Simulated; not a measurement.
# LaHg2: results and run times by method

The system is a periodic cell of composition LaHg2. A run at the r²SCAN level (27 atoms, 3×3×3 k mesh) finished in 43 s, on 8 threads of an Arm Neoverse V1. Every run below took under a minute.

Cell: 27 atoms, space group P6/mmm, edges of 8.656, 8.656 and 10.471 Å, angles of 90°, 90° and 120°, 25.17 Å³ per atom. Single point with forces, stress and fields on a grid, computed with an electronic-structure code. Settings: plane waves to 420 eV with PAW; a 3×3×2 shifted k mesh; no spin polarisation. PBEsol took 13 s on 8 threads of an Arm Neoverse V1. Result: no gap, pressure 0.0 GPa.

Another cell: 27 atoms, space group P6/mmm, edges of 9.424 Å, angles of 105.9°, 26.57 Å³ per atom. Single point with forces, stress and fields on a grid, run with an electronic-structure code. Settings: plane waves to 500 eV with PAW; a 3×3×3 k mesh; no spin polarisation. r²SCAN took 43 s on 8 threads of an Arm Neoverse V1. Result: no gap, pressure 0.0 GPa, largest force 0.011 eV/Å.

The r²SCAN run was launched with `dft run input.yaml --threads 8 --pin off --max-ram 14336MiB --backend cpu --events-out ev --progress --plain --runs-dir out`.

Times are wall-clock times, each measured once on a host shared with other jobs, which makes it rough. The times of the program are those of a development build of December 2026. Results belong to these settings; their convergence is not shown here.
